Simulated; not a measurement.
Timings for Sn6S12: PBE, RPA@PBE and more

Sn6S12 has 18 atoms, and is taken here as neutral and with spin multiplicity 1. A run at the RPA@PBE/def2-SVP level (372 basis functions) needed 10 s, on one NVIDIA H100 GPU and 2 threads of an AMD EPYC 7R13 (Zen 3), building on an earlier run. Every run below took under a minute.

Neighbour distances: Sn–S 2.49 to 2.79 Å, S–S 2.07 to 2.12 Å. Single points, run with an electronic-structure code. Settings: no search from other starts; core potential; started from an earlier run. Each one ran with one NVIDIA H100 GPU and 2 threads of an AMD EPYC 7R13 (Zen 3).

Method     Basis                      Energy (hartree)  Correlation energy (hartree)  HOMO–LUMO gap (eV)  Wall time  Notes
PBE-D4     def2-SVP (372 functions)   −6061.32422       –                             1.75                3.3 s
r²SCAN-D4  def2-TZVP (744 functions)  −6065.14605       –                             1.99                8.0 s      density fitting
PBE0-D4    def2-SVP (372 functions)   −6061.70330       –                             3.26                5.5 s
MP2        def2-SVP (372 functions)   −6051.58330       −2.14542                      –                   6.0 s      84 frozen orbitals
RPA@PBE    def2-SVP (372 functions)   −6052.66606       −3.48819                      –                   10 s       84 frozen orbitals

No ratio to PBE-D4/def2-SVP is drawn for the higher levels, because of different settings or a start from an earlier run.

Another geometry was used too. Neighbour distances: Sn–S 2.43 to 2.78 Å, S–S 2.04 to 2.15 Å. The geometry need not be a minimum. Single point with forces, run with an electronic-structure code. Settings: def2-SVPD (516 functions); no search from other starts; density fitting; core potential. PBE0-DH (84 frozen orbitals) took 16 s on one NVIDIA H100 GPU and 2 threads of an AMD EPYC 7R13 (Zen 3). Result: energy −6060.80170 hartree.

The RPA@PBE/def2-SVP run was launched with:
    dft run in.yaml --threads 2 --pin off --events-out ev --progress --plain --max-ram 22528MiB --backend cuda --devices 0, --max-vram 18GiB

Times are wall-clock times, each measured once on a shared host, where other jobs can slow it. Other jobs may have used the GPU too. The times of the program are those of a development build of December 2026. Results belong to these settings; their convergence is not shown here.
